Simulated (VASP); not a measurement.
# What PBE and r²SCAN cost for Cu3Sb

The system is a crystal of composition Cu3Sb. A relaxation of cell and atoms at the r²SCAN level (4 atoms, 7×7×7 k mesh) needed 9.1 min in VASP, with 1 MPI rank on an Intel Xeon Platinum 8259CL (Cascade Lake).

Starting cell: 4 atoms, space group Fm-3m, edges of 4.402 Å, angles of 60°, 15.08 Å³ per atom. Relaxations of cell and atoms, computed with VASP 6.6.1. Settings: plane waves to 600 eV with PAW (Cu, Sb); no spin polarisation.

| Method | k mesh | Relaxed volume (Å³/atom) | Gap (eV) | Wall time | Hardware |
| --- | --- | --- | --- | --- | --- |
| PBE | 12×12×12 | 15.28 | none | 3.1 min | 1 MPI rank, Intel Xeon 6975P-C (Granite Rapids) |
| PBEsol | 12×12×12 | 14.47 | none | 5.4 min | 1 MPI rank, AMD EPYC (Zen 4) |
| r²SCAN | 7×7×7 | 14.71 | none | 9.1 min | 1 MPI rank, Intel Xeon Platinum 8259CL (Cascade Lake) |

No ratio to PBE is drawn for r²SCAN, since the runs differ in hardware and settings. The time of r²SCAN includes a first step with PBE, which took 32 s.

Each step of the r²SCAN run was launched with `mpirun -np 1 vasp_std > vasp.out`.

Times are wall-clock times, each measured once on a shared host, where other jobs can slow it. The results hold for the settings shown, and need not be converged.
